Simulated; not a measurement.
Timings for Al3Si5C5N3: PBEsol and HSE06

The system is a periodic cell of composition Al3Si5C5N3. A run at the HSE06 level (96 atoms, 1×1×1 k mesh) needed 27 s, on one NVIDIA GB300 GPU and 8 threads of an Arm Neoverse V2. Every run below took under a minute.

Cell: 96 atoms, space group P1, edges of 9.326, 10.782 and 10.098 Å, angles of 90°, 10.58 Å³ per atom. Single point with forces, populations and analysis of states, computed with an electronic-structure code. Settings: plane waves to 420 eV with PAW; a 1×1×1 k mesh; no spin polarisation. HSE06 took 27 s on one NVIDIA GB300 GPU and 8 threads of an Arm Neoverse V2. Result: gap 0.65 eV, largest force 0.395 eV/Å.

Starting cell: 96 atoms, space group P1, edges of 9.271, 10.705 and 10.046 Å, angles of 90°, 10.39 Å³ per atom. Relaxation of the atoms and part of the cell, computed with an electronic-structure code. Further output: populations. Settings: plane waves to 420 eV with PAW; a 1×1×1 shifted k mesh; no spin polarisation; symmetry off. PBEsol took 20 s on one NVIDIA GB300 GPU and 8 threads of an Arm Neoverse V2. Result: relaxed volume 10.58 Å³/atom, gap 0.31 eV.

Times are wall-clock times, each measured once on a host shared with other jobs, which makes it rough. Other jobs may have used the GPU too. The times of the program are those of a development build of December 2026. Gaps are read on the k mesh, which can miss the band edges. The results hold for the settings shown, and need not be converged.
